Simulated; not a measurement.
# Si4S7O at 2 levels of theory: results, times and hardware

The system is a crystal of composition Si4S7O. A relaxation of cell and atoms at the r²SCAN level (12 atoms, 4×4×4 k mesh) finished in 5.7 min, on 2 threads of an Arm Neoverse V1. Every run below took under ten minutes.

Starting cell: 12 atoms, space group P2, edges of 5.479, 5.479 and 8.537 Å, angles of 90°, 21.35 Å³ per atom. Relaxation of cell and atoms, run with an electronic-structure code. Settings: plane waves to 500 eV with PAW; a 4×4×4 k mesh; no spin polarisation. r²SCAN took 5.7 min on 2 threads of an Arm Neoverse V1. Result: relaxed volume 21.43 Å³/atom, gap 3.67 eV.

Starting cell: 12 atoms, space group P2, edges of 5.328, 5.328 and 8.423 Å, angles of 90°, 19.92 Å³ per atom. Relaxation of cell and atoms, run with an electronic-structure code. Settings: plane waves to 420 eV with PAW; a 6×6×4 k mesh; no spin polarisation. LDA took 3.3 min on 2 threads of a virtual AMD Turin (Zen 5). Result: relaxed volume 19.96 Å³/atom, gap 2.78 eV.

The r²SCAN run was launched with `dft run input.yaml --threads 2 --pin off --max-ram 5120MiB --backend cpu --events-out ev --progress --plain --runs-dir out`.

Times are wall-clock times, each measured once on a host shared with other jobs, which makes it rough. The program was a development build of December 2026, and later builds may differ in speed. Gaps are read on the k mesh, which can miss the band edges. Results belong to these settings; their convergence is not shown here.
